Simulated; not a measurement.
What PBE and CCSDTQ cost for SiP

SiP has 2 atoms, and is taken here as neutral and with spin multiplicity 2. A run at the CCSDTQ/cc-pVDZ level (36 basis functions) took 40 s, on one NVIDIA H100 GPU and 2 threads of an AMD EPYC 7R13 (Zen 3). Every run below took under five minutes.

Neighbour distances: Si–P 2.34 Å. Single points, computed with an electronic-structure code.

Method    Basis                   Energy (hartree)  Correlation energy (hartree)  Wall time  Hardware                                             Notes
BLYP      cc-pVTZ (68 functions)  −630.77849        –                             9.0 s      1 thread, Intel Xeon Platinum 8259CL (Cascade Lake)  unrestricted
PBE       cc-pVTZ (68 functions)  −630.46353        –                             7.0 s      1 thread, Intel Xeon Platinum 8259CL (Cascade Lake)  unrestricted
B97M-V    cc-pVTZ (68 functions)  −630.60282        –                             18 s       1 thread, Intel Xeon Platinum 8259CL (Cascade Lake)  unrestricted
r²SCAN    cc-pVTZ (68 functions)  −630.70695        –                             18 s       1 thread, Intel Xeon Platinum 8259CL (Cascade Lake)  unrestricted
HF        cc-pVTZ (68 functions)  −629.61987        –                             7.0 s      1 thread, Intel Xeon Platinum 8259CL (Cascade Lake)  unrestricted
B3LYP     cc-pVTZ (68 functions)  −630.80103        –                             6.5 s      1 thread, Intel Xeon Platinum 8259CL (Cascade Lake)  unrestricted
PBE0      cc-pVTZ (68 functions)  −630.50840        –                             4.5 s      1 thread, Intel Xeon Platinum 8259CL (Cascade Lake)  unrestricted
ωB97M-V   cc-pVTZ (68 functions)  −630.72232        –                             18 s       1 thread, Intel Xeon Platinum 8259CL (Cascade Lake)  unrestricted
B2PLYP    cc-pVTZ (68 functions)  −630.51788        –                             11 s       1 thread, Intel Xeon Platinum 8259CL (Cascade Lake)  10 frozen orbitals; unrestricted
RPA@PBE   cc-pVTZ (68 functions)  −629.98446        −0.40993                      16 s       1 thread, Intel Xeon Platinum 8259CL (Cascade Lake)  10 frozen orbitals; unrestricted
CCSD(T)   cc-pVTZ (68 functions)  −629.86125        −0.26715                      23 s       1 thread, Intel Xeon Platinum 8259CL (Cascade Lake)  10 frozen orbitals; restricted open-shell
CCSDT(Q)  cc-pVTZ (68 functions)  −629.86502        −0.27092                      2.4 min    1 thread, Intel Xeon Platinum 8259CL (Cascade Lake)  10 frozen orbitals; restricted open-shell
CCSDTQ    6-31G (26 functions)    −629.62943        −0.12538                      47 s       1 thread, Intel Xeon Platinum 8259CL (Cascade Lake)  10 frozen orbitals; restricted open-shell
CCSDTQ    cc-pVDZ (36 functions)  −629.80086        −0.22588                      40 s       1 × NVIDIA H100 + 2 threads, AMD EPYC 7R13 (Zen 3)   10 frozen orbitals; restricted open-shell
full CI   6-31G (26 functions)    −629.62961        –                             51 s       1 thread, Intel Xeon Platinum 8259CL (Cascade Lake)  10 frozen orbitals; restricted open-shell

No ratio to PBE/cc-pVTZ is drawn for the higher levels, because of different hardware or settings or searches for a lower state. ⟨S²⟩ of the unrestricted determinant reaches 1.53, against 0.75 for a pure spin state. CCSDT(Q)/cc-pVTZ lies 3.77 millihartree below CCSD(T)/cc-pVTZ.

The CCSDTQ/cc-pVDZ run was launched with:
    dft run in.yaml --threads 2 --pin off --events-out ev --progress --plain --max-ram 49920MiB --backend cuda --devices 0, --max-vram 37GiB

Each time is the wall time of a single run on a host shared with other jobs, which makes it rough. Other jobs may have used the GPU too. The times of the program are those of a development build of December 2026. Unless noted, its times include a search for a lower state from other starts. Results belong to these settings; their convergence is not shown here.
